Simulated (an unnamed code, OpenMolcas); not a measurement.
# Timings for SiO2: PBE, CCSD(T) and more

SiO2 has 3 atoms, and is taken here as neutral and with spin multiplicity 3, which need not be its ground state. A run at the CCSD(T)/def2-QZVPP level (184 basis functions) took 2.9 min in the unnamed code, on 4 threads of an Arm Neoverse V2.

Neighbour distances: Si–O 1.58 Å. Single points, run with the unnamed code. Settings: unrestricted.

| Method | Basis | Energy (hartree) | Correlation energy (hartree) | Dipole (D) | Wall time | Hardware | Notes |
| --- | --- | --- | --- | --- | --- | --- | --- |
| BLYP | cc-pVDZ (46 functions) | −439.85678 | – | – | 0.84 s | 1 thread, AMD EPYC 9R45 (Zen 5) |  |
| PBE | cc-pVDZ (46 functions) | −439.56573 | – | – | 0.87 s | 1 thread, AMD EPYC 9R45 (Zen 5) |  |
| r²SCAN | cc-pVDZ (46 functions) | −439.76513 | – | 2.30 | 2.0 s | 1 thread, AMD EPYC 9R45 (Zen 5) | also forces |
| HF | cc-pVDZ (46 functions) | −438.59473 | – | – | 1.1 s | 1 thread, AMD EPYC 9R45 (Zen 5) |  |
| B3LYP | cc-pVDZ (46 functions) | −439.87123 | – | – | 0.66 s | 1 thread, AMD EPYC 9R45 (Zen 5) |  |
| BHLYP | cc-pVDZ (46 functions) | −439.77523 | – | – | 1.1 s | 1 thread, AMD EPYC 9R45 (Zen 5) |  |
| ωB97M-V | cc-pVDZ (46 functions) | −439.79258 | – | 2.08 | 3.5 s | 1 thread, AMD EPYC 9R45 (Zen 5) | also forces |
| B2PLYP | cc-pVDZ (46 functions) | −439.60296 | – | – | 1.4 s | 1 thread, AMD EPYC 9R45 (Zen 5) | 7 frozen orbitals |
| MP2 | 6-31G (31 functions) | −438.69667 | −0.23432 | – | 0.33 s | 1 thread, AMD EPYC 9R45 (Zen 5) | no frozen orbitals; also forces |
| RPA@PBE | cc-pVDZ (46 functions) | −439.20848 | −0.69040 | – | 1.4 s | 1 thread, AMD EPYC 9R45 (Zen 5) | 7 frozen orbitals |
| CCSD(T) | def2-SVP (46 functions) | −438.80714 | −0.43174 | – | 0.60 s | 1 thread, AMD EPYC 9R45 (Zen 5) | 7 frozen orbitals; no search from other starts |
| CCSD(T) | def2-TZVPP (104 functions) | −439.23533 | −0.54956 | – | 26 s | 1 × NVIDIA H100 + 2 threads, AMD EPYC 7R13 (Zen 3) | 7 frozen orbitals |
| CCSD(T) | def2-QZVPP (184 functions) | −439.29261 | −0.59057 | – | 2.9 min | 4 threads, Arm Neoverse V2 | 7 frozen orbitals |
| CCSDT(Q) | cc-pVDZ (46 functions) | −439.03613 | −0.44139 | – | 26 s | 1 thread, AMD EPYC 9R45 (Zen 5) | 7 frozen orbitals |

No ratio to PBE/cc-pVDZ is drawn for the higher levels, because of different hardware or settings or searches for a lower state. The T1 diagnostic reaches 0.091, so coupled cluster is less dependable here than usual. A busy host probably lengthened the run of CCSD(T)/def2-TZVPP.

Another geometry was used too. Neighbour distances: Si–O 1.51 Å. Single points, computed with OpenMolcas 26.06. Settings: STO-3G (19 functions); unrestricted. Hardware for each run: 1 thread of an Arm Neoverse V1.

| Method | Energy (hartree) | Dipole (D) |
| --- | --- | --- |
| PBE | −433.96628 | 0.00 |
| r²SCAN | −434.20319 | 0.00 |
| HF | −433.05910 | 0.01 |
| B3LYP | −434.25123 | 0.00 |

⟨S²⟩ of the unrestricted determinant reaches 2.39, against 2.00 for a pure spin state.

The CCSD(T)/def2-QZVPP run was launched with `dft run in.yaml --threads 4 --pin off --events-out ev --progress --plain --max-ram 9574MiB`.

Times are wall-clock times, each measured once on a shared host, where other jobs can slow it. Other jobs may have used the GPU too. The unnamed code was a development build of December 2026, and later builds may differ in speed. Unless noted, its times include a search for a lower state from other starts. The results hold for the settings shown, and need not be converged.
